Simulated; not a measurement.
# COSeZn at 2 levels of theory: results, times and hardware

COSeZn has 4 atoms, and is taken here as neutral and with spin multiplicity 1. A run at the r²SCAN-D4/def2-SVP level (91 basis functions) finished in 1.6 s, on 2 threads of an Arm Neoverse V2.

Neighbour distances: Zn–Se 2.20 Å, Zn–O 2.15 Å, C–O 1.16 Å. Single points, run with an electronic-structure code. Each one ran with 2 threads of an Arm Neoverse V2.
- r²SCAN-D4 (def2-SVP, 91 functions; no search from other starts): 1.6 s; energy −4293.50227 hartree
- HF (STO-3G, 46 functions): 1.6 s; energy −4242.06743 hartree

No ratio is drawn from the two times, since the runs differ in settings.

The r²SCAN-D4/def2-SVP run was launched with `dft run input.yaml --threads 2 --pin off --max-ram 4350MiB --events-out events.jsonl --progress --plain --runs-dir runs`.

Each time is the wall time of a single run on a host shared with other jobs, which makes it rough. The program was a development build of December 2026, and later builds may differ in speed. Unless noted, its times include a search for a lower state from other starts. The results hold for the settings shown, and need not be converged.
